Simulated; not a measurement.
# What HF and r²SCAN cost for CH5BFSi

CH5BFSi (SMILES CB[SiH]F) has 9 atoms, and is taken here as neutral and with spin multiplicity 2. A run at the r²SCAN-D4/def2-SVP level (85 basis functions) took 2.3 s, on 2 threads of an Arm Neoverse V1. Every run below took under ten seconds.

Neighbour distances include: Si–F 1.63 Å, B–Si 1.87 Å, B–C 1.60 Å, Si–H 1.46 Å. Single points, run with an electronic-structure code. Settings: unrestricted. Each run used 2 threads of an Arm Neoverse V1.
- r²SCAN-D4 (def2-SVP, 85 functions; no search from other starts): 2.3 s; energy −454.95805 hartree
- HF (STO-3G, 29 functions): 0.14 s; energy −448.27741 hartree

No ratio is drawn from the two times, since the runs differ in settings.

The r²SCAN-D4/def2-SVP run was launched with `dft run input.yaml --threads 2 --pin off --max-ram 4350MiB --events-out events.jsonl --progress --plain --runs-dir runs`.

Times are wall-clock times, each measured once on a shared host, where other jobs can slow it. The program was a development build of December 2026, and later builds may differ in speed. Unless noted, its times include a search for a lower state from other starts. Results belong to these settings; their convergence is not shown here.
